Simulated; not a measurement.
# CH2B2OS at 6 levels of theory: results, times and hardware

CH2B2OS has 7 atoms, and is taken here as neutral and with spin multiplicity 1. A run at the CCSD(T)/def2-TZVPP level (194 basis functions) took 68 s, on 2 threads of an Intel Xeon Platinum 8259CL (Cascade Lake). Every run below took under five minutes.

Neighbour distances include: S–O 1.47 Å, C–S 2.02 Å, B–S 1.96 Å, B–C 1.41 Å. Single points, computed with an electronic-structure code. Settings: def2-TZVPP (194 functions). Hardware for each run: 2 threads of an Intel Xeon Platinum 8259CL (Cascade Lake).
- PBE-D4: 2.9 s; energy −562.04768 hartree
- r²SCAN-D4: 4.7 s; energy −562.29768 hartree
- B3LYP-D4: 4.3 s; energy −562.44213 hartree
- PBE0-D4: 3.6 s; energy −562.07770 hartree, HOMO–LUMO gap 5.31 eV
- ωB97M-V: 9.0 s; energy −562.32887 hartree
- CCSD(T) (9 frozen orbitals): 68 s; energy −561.57720 hartree, correlation energy −0.82483 hartree

On like hardware and at like settings, r²SCAN-D4 took about 1.6 times as long as PBE-D4, ωB97M-V about 3.1 times and CCSD(T) about 23 times.

The CCSD(T) run was launched with `dft run in.yaml --threads 2 --pin off --events-out ev --progress --plain --max-ram 4352MiB`.

Each time is the wall time of a single run on a shared host, where other jobs can slow it. The program was a development build of December 2026, and later builds may differ in speed. Unless noted, its times include a search for a lower state from other starts. The results hold for the settings shown, and need not be converged.
